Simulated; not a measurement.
# CuSi7O16: results and run times by method

The system is a supercell of composition CuSi7O16 with a charge of −3 per cell. A run at the HSE06 level (24 atoms, 1×1×1 shifted k mesh) took 15 s, on 8 threads of an Arm Neoverse V1, building on an earlier run. Every run below took under a minute.

Cell: 24 atoms, edges of 8.726, 8.726 and 7.186 Å, angles of 65.7°, 65.7° and 48.6°, 15.27 Å³ per atom. Single points with forces, run with an electronic-structure code. Settings: a 1×1×1 shifted k mesh; no spin polarisation. Each one ran with 8 threads of an Arm Neoverse V1.
- LDA (plane waves to 420 eV with PAW (an earlier set)): 2.3 s; gap 1.72 eV, largest force 0.692 eV/Å
- PBE (plane waves to 550 eV with PAW (an earlier set)): 3.9 s; gap 1.79 eV, largest force 0.023 eV/Å
- r²SCAN (plane waves to 500 eV with PAW (an earlier set)): 4.0 s; gap 1.96 eV, largest force 0.560 eV/Å
- HSE06 (plane waves to 420 eV with PAW (an earlier set); started from an earlier run; also populations and analysis of states): 15 s; gap 3.28 eV, largest force 0.910 eV/Å

No ratio to PBE is drawn for r²SCAN or HSE06, since the runs differ in settings. The gap is 1.56 eV wider with HSE06 than with LDA.

The HSE06 run was launched with `dft run input.yaml --threads 8 --pin off --max-ram 19783MiB --backend cpu --events-out ev --progress --plain --runs-dir out`.

Each time is the wall time of a single run on a host shared with other jobs, which makes it rough. The times of the program are those of a development build of December 2026. Gaps lie between the cell's highest filled and lowest empty level on the k mesh. The 1×1×1 mesh is coarse, and a denser one would cost more. Results belong to these settings; their convergence is not shown here.
